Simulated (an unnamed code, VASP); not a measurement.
# What PBE and HSE06 cost for KHF2

The system is a crystal of composition KHF2. A run at the HSE06 level (8 atoms, 4×4×4 k mesh) took 69 s in the unnamed code, on one NVIDIA H100 GPU and 2 threads of an AMD EPYC 7R13 (Zen 3).

Cell: 8 atoms, space group I4/mcm, edges of 5.203 Å, angles of 114.7°, 114.7° and 99.4°, 13.25 Å³ per atom. Single points with forces, stress and bands on a path, run with the unnamed code. Settings: no spin polarisation.

| Method | Basis | k mesh | Gap (eV) | Pressure (GPa) | Largest force (eV/Å) | Wall time | Hardware |
| --- | --- | --- | --- | --- | --- | --- | --- |
| PBE | PAW, 420 eV | 6×6×6 | 7.26 | 2.7 | 0.205 | 4.0 s | 2 threads, AMD EPYC 7R13 (Zen 3) |
| r²SCAN | PAW, 500 eV | 6×6×6 | 8.00 | 0.0 | 0.002 | 5.3 s | 2 threads, AMD EPYC 7R13 (Zen 3) |
| HSE06 | PAW, 420 eV | 4×4×4 | 9.40 | 0.9 | 0.217 | 69 s | 1 × NVIDIA H100 + 2 threads, AMD EPYC 7R13 (Zen 3) |
| PBE0 | PAW, 420 eV | 4×4×4 | 10.18 | 0.9 | 0.208 | 30 s | 1 × NVIDIA H100 + 2 threads, AMD EPYC 7R13 (Zen 3) |

No ratio to PBE is drawn for r²SCAN, HSE06 or PBE0, since the runs differ in hardware or settings.

Starting cell: 8 atoms, space group I4/mcm, edges of 5.260 Å, angles of 114.8°, 114.8° and 99.3°, 13.68 Å³ per atom. Relaxation of cell and atoms, run with VASP 6.6.1. Settings: plane waves to 600 eV with PAW (F, H, K_sv); a 6×6×6 k mesh; no spin polarisation. Result: relaxed volume 13.15 Å³/atom, gap 8.03 eV.

Each step of the r²SCAN (VASP) run was launched with `mpirun -np 1 vasp_std > vasp.out`.

Each time is the wall time of a single run on a shared host, where other jobs can slow it. Other jobs may have used the GPU too. The times of the unnamed code are those of a development build of December 2026. Gaps are read on the k mesh, which can miss the band edges. Results belong to these settings; their convergence is not shown here.
